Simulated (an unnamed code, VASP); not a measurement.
# YbFe2: PBEsol and r²SCAN

The system is a periodic cell of composition YbFe2. A run at the r²SCAN level (24 atoms, 3×3×3 k mesh) needed 2.0 min in the unnamed code, on 8 threads of an Arm Neoverse N1.

Cell: 24 atoms, space group Fd-3m, edges of 7.013 Å, angles of 90°, 14.37 Å³ per atom. Single point with populations and fields on a grid, computed with VASP 6.6.1. Settings: plane waves to 600 eV with PAW (Fe, Yb); a 3×3×3 k mesh; spin-polarised; PBEsol. Result: no gap, pressure −0.1 GPa, net moment 23.56 μB.

A busy host probably lengthened the run of PBEsol.

Another cell: 24 atoms, space group Fd-3m, edges of 7.297 Å, angles of 90°, 16.19 Å³ per atom. Single point with forces, stress and populations, run with the unnamed code. Settings: plane waves to 500 eV with PAW; a 3×3×3 k mesh; spin-polarised. r²SCAN took 2.0 min on 8 threads of an Arm Neoverse N1. Result: no gap, pressure 0.8 GPa, net moment 39.49 μB.

The r²SCAN run was launched with `dft run input.yaml --threads 8 --pin off --max-ram 14336MiB --backend cpu --events-out ev --progress --plain --runs-dir out`.

Times are wall-clock times, each measured once on a host shared with other jobs, which makes it rough. The times of the unnamed code are those of a development build of December 2026. Some runs may not have reached the lowest state. Results belong to these settings; their convergence is not shown here.
